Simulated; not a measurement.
# BSiH3S at 3 levels of theory: results, times and hardware

BSiH3S (SMILES B=[SiH]S) has 6 atoms, and is taken here as neutral and with spin multiplicity 1. A geometry optimisation at the PBE0-D4/def2-TZVP level (123 basis functions) took 78 s, on 2 threads of an Arm Neoverse V2.

Neighbour distances at the start include: Si–S 2.19 Å, B–Si 1.82 Å, S–H 1.32 Å, Si–H 1.45 Å. Geometry optimisations, run with an electronic-structure code.
- BLYP (def2-mTZVP, 72 functions): 91 s on 1 thread of an Intel Xeon at 2.7 GHz; energy −714.27246 hartree, dipole 1.10 D
- PBE-D4 (def2-SVP, 65 functions): 47 s on 1 thread of an Intel Xeon at 2.7 GHz; energy −713.67741 hartree, dipole 1.57 D
- PBE0-D4 (def2-TZVP, 123 functions): 78 s on 2 threads of an Arm Neoverse V2; energy −714.02918 hartree, dipole 0.97 D

No ratio to PBE-D4/def2-SVP is drawn for PBE0-D4/def2-TZVP, since the runs differ in hardware and settings.

The PBE0-D4/def2-TZVP run was launched with `dft run in.yaml --threads 2 --pin off --events-out ev --progress --plain --max-ram 4352MiB`.

Times are wall-clock times, each measured once on a shared host, where other jobs can slow it. The times of the program are those of a development build of December 2026. Unless noted, its times include a search for a lower state from other starts. Results belong to these settings; their convergence is not shown here.
